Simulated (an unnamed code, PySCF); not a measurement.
# Timings for C3H8S2: BLYP, CCSD(T) and more

C3H8S2 (SMILES CSCCS) has 13 atoms, and is taken here as neutral and with spin multiplicity 1. A run at the CCSD(T)/def2-TZVPP level (289 basis functions) needed 81 s in the unnamed code, on 4 threads of an AMD EPYC 9R45 (Zen 5).

Neighbour distances: C–S 1.80 to 1.81 Å, C–C 1.52 Å, S–H 1.35 Å, C–H 1.09 to 1.10 Å. Single points, computed with the unnamed code. Hardware for each run: 4 threads of an AMD EPYC 9R45 (Zen 5).

| Method | Basis | Energy (hartree) | Correlation energy (hartree) | HOMO–LUMO gap (eV) | Dipole (D) | Wall time | Notes |
| --- | --- | --- | --- | --- | --- | --- | --- |
| BLYP-D4 | def2-TZVPP (289 functions) | −915.52941 | – | 5.06 | – | 1.1 s |  |
| revPBE-D4 | def2-TZVPP (289 functions) | −915.43966 | – | 5.20 | – | 1.1 s |  |
| B97M-V | def2-TZVPP (289 functions) | −915.38658 | – | 5.66 | – | 4.1 s |  |
| r²SCAN-D4 | def2-TZVPP (289 functions) | −915.45862 | – | 5.72 | 2.54 | 2.3 s | also forces |
| HSE06-D4 | def2-TZVPP (289 functions) | −915.14868 | – | 6.48 | – | 2.0 s |  |
| PBE0-D4 | def2-TZVPP (289 functions) | −915.17180 | – | 7.25 | – | 1.9 s |  |
| ωB97X-V | def2-TZVPP (289 functions) | −915.43445 | – | 11.58 | – | 4.0 s |  |
| B2PLYP | def2-TZVPP (289 functions) | −915.21377 | – | – | – | 3.1 s | 13 frozen orbitals |
| MP2 | def2-QZVPP (551 functions) | −914.36519 | −0.95188 | – | – | 13 s | 13 frozen orbitals |
| RPA@PBE | def2-TZVPP (289 functions) | −914.82814 | −1.50012 | – | – | 2.7 s | 13 frozen orbitals |
| CCSD(T) | def2-TZVPP (289 functions) | −914.37680 | −0.99183 | – | – | 81 s | 13 frozen orbitals |

With matching settings and hardware, B2PLYP/def2-TZVPP took about 2.7 times as long as BLYP-D4/def2-TZVPP, RPA@PBE/def2-TZVPP about 2.3 times and CCSD(T)/def2-TZVPP about 70 times. No ratio to BLYP-D4/def2-TZVPP is drawn for r²SCAN-D4/def2-TZVPP or MP2/def2-QZVPP, since the runs differ in settings.

Another geometry was used too. Neighbour distances: C–S 1.81 to 1.83 Å, C–C 1.52 Å, S–H 1.33 Å, C–H 1.08 to 1.09 Å. NMR calculations, run with PySCF 2.14.0 (with in-house routines). Settings: density fitting. Each run used 1 thread of an Arm Neoverse V2.

| Method | Basis | Mean C shielding (ppm) | Mean H shielding (ppm) | HOMO–LUMO gap (eV) | Notes |
| --- | --- | --- | --- | --- | --- |
| OPBE | pcseg-1 (118 functions) | 162.7 | 29.11 | 5.33 | continuum solvent, acetonitrile |
| PBE0 | pcSseg-1 (139 functions) | 155.5 | 29.27 | 7.42 | also field gradients |

The CCSD(T)/def2-TZVPP run was launched with `dft run in.yaml --threads 4 --pin off --events-out ev --progress --plain --max-ram 10444MiB`.

Times are wall-clock times, each measured once on a host shared with other jobs, which makes it rough. The unnamed code was a development build of December 2026, and later builds may differ in speed. Unless noted, its times include a search for a lower state from other starts. The results hold for the settings shown, and need not be converged.
